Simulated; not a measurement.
# How long does CCSD(T) take for C4H10OS2?

C4H10OS2 (SMILES COC(CS)SC) has 17 atoms, and is taken here as neutral and with spin multiplicity 1. A run at the CCSD(T)/def2-SVP level (156 basis functions) finished in 23 s, on 4 threads of an Intel Xeon Platinum 8488C (Sapphire Rapids).

Neighbour distances include: C–S 1.82 to 1.86 Å, C–O 1.40 to 1.42 Å, C–C 1.52 Å, S–H 1.36 Å. Single points, run with an electronic-structure code. Each run used 4 threads of an Intel Xeon Platinum 8488C (Sapphire Rapids).
- MP2 (def2-TZVPP, 379 functions; 15 frozen orbitals): 8.7 s; energy −1028.60050 hartree, correlation energy −1.29444 hartree
- CCSD(T) (def2-SVP, 156 functions; 15 frozen orbitals): 23 s; energy −1027.90802 hartree, correlation energy −1.14243 hartree

No ratio is drawn from the two times, since the runs differ in settings.

Another geometry was used too. Neighbour distances include: C–S 1.82 to 1.86 Å, C–O 1.38 to 1.41 Å, C–C 1.52 Å, S–H 1.33 Å. Single point, computed with an electronic-structure code. Settings: def2-SVP (156 functions); no search from other starts. r²SCAN-D4 took 1.4 s on 4 threads of an Intel Xeon Platinum 8488C (Sapphire Rapids). Result: energy −1029.42374 hartree.

The CCSD(T)/def2-SVP run was launched with `dft run input.yaml --threads 4 --pin off --max-ram 7830MiB --events-out events.jsonl --progress --plain --runs-dir runs`.

Each time is the wall time of a single run on a host shared with other jobs, which makes it rough. The program was a development build of December 2026, and later builds may differ in speed. Unless noted, its times include a search for a lower state from other starts. Results belong to these settings; their convergence is not shown here.
